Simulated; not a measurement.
# The cost of calculations on EuRh3

The system is a crystal of composition EuRh3. A run at the r²SCAN level (4 atoms, 8×8×8 k mesh) finished in 29 s, on 2 threads of an Arm Neoverse V2. Every run below took under a minute.

Cell: 4 atoms, space group Pm-3m, edges of 4.074 Å, angles of 90°, 16.90 Å³ per atom. Single points with forces, stress and populations, run with an electronic-structure code. Settings: an 8×8×8 k mesh; spin-polarised. Each run used 2 threads of an Arm Neoverse V2.
- PBE (plane waves to 420 eV with PAW): 11 s; no gap, pressure 0.0 GPa, net moment 5.78 μB
- r²SCAN (plane waves to 500 eV with PAW; also fields on a grid): 29 s; no gap, pressure −3.0 GPa, net moment 5.74 μB

No ratio is drawn from the two times, since the runs differ in settings.

The r²SCAN run was launched with `dft run input.yaml --threads 2 --pin off --max-ram 2662MiB --backend cpu --events-out ev --progress --plain --runs-dir out`.

Each time is the wall time of a single run on a shared host, where other jobs can slow it. The program was a development build of December 2026, and later builds may differ in speed. With spin, its times can include a search for a lower state. The results hold for the settings shown, and need not be converged.
